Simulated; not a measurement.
# Mg6Cd6Te12 at 2 levels of theory: results, times and hardware

The system is an interface cell of composition Mg6Cd6Te12. A run at the HSE06 level (24 atoms, 4×4×1 k mesh) finished in 87 s, on one NVIDIA H100 GPU and 4 threads of an AMD EPYC 7R13 (Zen 3).

Cell: 24 atoms, edges of 4.553, 4.553 and 38.972 Å, angles of 90°. Single points with forces, populations, fields on a grid and analysis of states, computed with an electronic-structure code. Settings: a 4×4×1 k mesh; no spin polarisation. Each one ran with one NVIDIA H100 GPU and 4 threads of an AMD EPYC 7R13 (Zen 3).
- r²SCAN (plane waves to 500 eV with PAW): 22 s; gap 1.65 eV, largest force 0.139 eV/Å
- HSE06 (plane waves to 420 eV with PAW): 87 s; gap 2.01 eV, largest force 0.140 eV/Å

No ratio is drawn from the two times, since the runs differ in settings.

The HSE06 run was launched with `dft run in.yaml --threads 4 --pin off --max-ram 61750MiB --runs-dir r --events-out ev --progress --plain --backend cuda --devices 0, --max-vram 37GiB`.

Times are wall-clock times, each measured once on a shared host, where other jobs can slow it. Other jobs may have used the GPU too. The program was a development build of December 2026, and later builds may differ in speed. Gaps lie between the cell's highest filled and lowest empty level on the k mesh. Results belong to these settings; their convergence is not shown here.
